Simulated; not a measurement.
C2H8BNOSi: results and run times by method

C2H8BNOSi (SMILES N[SiH2]BC=CO) has 14 atoms, and is taken here as neutral and with spin multiplicity 1. A geometry optimisation at the r²SCAN-D4/def2-SVP level (128 basis functions) took 2.8 min, on 2 threads of an Arm Neoverse V1. Every run below took under five minutes.

Neighbour distances at the start include: Si–N 1.81 Å, B–Si 1.96 Å, C–O 1.39 Å, C–C 1.36 Å. Geometry optimisations, computed with an electronic-structure code.

Method     Basis                     Energy (hartree)  Dipole (D)  Wall time  Hardware                    Notes
r²SCAN-D4  def2-SVP (128 functions)  −524.89752        5.11        2.8 min    2 threads, Arm Neoverse V1
PBE0       STO-3G (42 functions)     −518.55369        5.46        87 s       1 thread, Arm Neoverse V2   no search from other starts

No ratio is drawn from the two times, since the runs differ in hardware and settings.

The r²SCAN-D4/def2-SVP run was launched with:
    dft run input.yaml --threads 2 --pin off --max-ram 3072MiB --backend cpu --events-out ev --progress --plain --runs-dir out

Times are wall-clock times, each measured once on a host shared with other jobs, which makes it rough. The program was a development build of December 2026, and later builds may differ in speed. Unless noted, its times include a search for a lower state from other starts. Results belong to these settings; their convergence is not shown here.
